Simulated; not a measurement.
# What PBE and PBE0 cost for C2H6F2Ge

C2H6F2Ge has 11 atoms, and is taken here with a charge of +1 and with spin multiplicity 2. A run at the PBE0-D4/def2-TZVP level (208 basis functions) took 7.0 s, on 4 threads of an Intel Xeon at 2.7 GHz. Every run below took under a minute.

Neighbour distances: Ge–F 1.74 Å, Ge–C 1.93 Å, C–H 1.10 Å. Single points, run with an electronic-structure code. Settings: def2-TZVP (208 functions); unrestricted; no search from other starts. Each run used 4 threads of an Intel Xeon at 2.7 GHz.

| Method | Energy (hartree) | Wall time | Notes |
| --- | --- | --- | --- |
| PBE-D4 | −2355.73584 | 3.7 s | started from an earlier run |
| PBE0-D4 | −2355.78736 | 7.0 s |  |
| r²SCAN0-D4 | −2356.14121 | 11 s | started from an earlier run |

No ratio to PBE-D4 is drawn for PBE0-D4 or r²SCAN0-D4, because of different settings or a start from an earlier run.

The PBE0-D4 run was launched with `dft run in.yaml --threads 4 --pin off --events-out ev --progress --plain --max-ram 4787MiB`.

Each time is the wall time of a single run on a shared host, where other jobs can slow it. The program was a development build of December 2026, and later builds may differ in speed. Results belong to these settings; their convergence is not shown here.
